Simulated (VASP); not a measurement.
# What PBE and r²SCAN cost for Zr5Ti4Ga6

The system is a supercell of composition Zr5Ti4Ga6. A run at the r²SCAN level (15 atoms, 3×3×3 shifted k mesh) needed 31 min in VASP, with 1 MPI rank on an Intel Xeon.

Cell: 15 atoms, edges of 7.943, 7.998 and 5.647 Å, angles of 90.9°, 88.9° and 119.7°, 20.77 Å³ per atom. Single point with forces and stress, computed with VASP 6.6.1. Settings: plane waves to 440 eV with PAW (Ga_d, Ti_sv, Zr_sv); a 3×3×3 shifted k mesh; no spin polarisation. r²SCAN took 31 min with 1 MPI rank on an Intel Xeon. Result: no gap, pressure −0.9 GPa, largest force 3.580 eV/Å.

The forces show that the atoms are well away from equilibrium. The time of r²SCAN includes a first step with PBE, which took 11 min.

Another structure of this composition: 15 atoms, edges of 7.823, 7.754 and 5.540 Å, angles of 90.5°, 89.9° and 120.1°, 19.37 Å³ per atom. Single point with forces and stress, run with VASP 6.6.1. Settings: plane waves to 400 eV with PAW (Ga_d, Ti_sv, Zr_sv); a 3×3×3 shifted k mesh; no spin polarisation. PBE took 8.9 min with 1 MPI rank on an AMD EPYC (Zen 5). Result: no gap, pressure 3.3 GPa, largest force 3.510 eV/Å.

The forces show that the atoms are well away from equilibrium.

Each step of the r²SCAN run was launched with `mpirun -np 1 vasp_std > vasp.out`.

Times are wall-clock times, each measured once on a shared host, where other jobs can slow it. The results hold for the settings shown, and need not be converged.
